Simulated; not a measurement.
C3H2FSn: results and run times by method

C3H2FSn (SMILES C#C[CH]=[Sn+][F]) has 7 atoms, and is taken here with a charge of +1 and with spin multiplicity 1. A run at the r²SCAN-D4/def2-SVP level (92 basis functions) took 2.5 s, on 1 thread of an Arm Neoverse V1. Every run below took under ten seconds.

Neighbour distances: Sn–F 2.04 Å, Sn–C 2.48 Å, C–C 1.23 to 1.34 Å, C–H 1.06 to 1.10 Å. Single points, computed with an electronic-structure code. Each run used 1 thread of an Arm Neoverse V1.

Method     Basis                    Energy (hartree)  Wall time  Notes
r²SCAN-D4  def2-SVP (92 functions)  −429.07699        2.5 s      no search from other starts; core potential
HF         STO-3G (49 functions)    −6174.34632       0.96 s

No ratio is drawn from the two times, since the runs differ in settings.

The r²SCAN-D4/def2-SVP run was launched with:
    dft run input.yaml --threads 1 --pin off --max-ram 2610MiB --events-out events.jsonl --progress --plain --runs-dir runs

Each time is the wall time of a single run on a host shared with other jobs, which makes it rough. The program was a development build of December 2026, and later builds may differ in speed. Unless noted, its times include a search for a lower state from other starts. The results hold for the settings shown, and need not be converged.
